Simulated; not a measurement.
# What PBEsol and r²SCAN cost for YSc

The system is a crystal of composition YSc. A relaxation of cell and atoms at the r²SCAN level (4 atoms, 10×10×10 k mesh) needed 15 min, on 1 thread of an Arm Neoverse V2.

Starting cell: 4 atoms, space group Cmcm, edges of 6.451, 6.451 and 4.492 Å, angles of 90°, 90° and 136.4°, 32.23 Å³ per atom. Relaxation of cell and atoms, computed with an electronic-structure code. Settings: plane waves to 500 eV with PAW; a 10×10×10 k mesh; no spin polarisation. r²SCAN took 15 min on 1 thread of an Arm Neoverse V2. Result: relaxed volume 29.64 Å³/atom, no gap.

Starting cell: 4 atoms, space group Cmcm, edges of 6.297, 6.297 and 4.448 Å, angles of 90°, 90° and 137.2°, 29.95 Å³ per atom. Relaxation of cell and atoms, computed with an electronic-structure code. Settings: plane waves to 420 eV with PAW; a 6×6×4 k mesh; no spin polarisation. PBEsol took 92 s on 1 thread of an Arm Neoverse V1. Result: relaxed volume 27.19 Å³/atom, no gap.

The r²SCAN run was launched with `dft run input.yaml --threads 1 --pin off --max-ram 2560MiB --backend cpu --events-out ev --progress --plain --runs-dir out`.

Each time is the wall time of a single run on a host shared with other jobs, which makes it rough. The program was a development build of December 2026, and later builds may differ in speed. The results hold for the settings shown, and need not be converged.
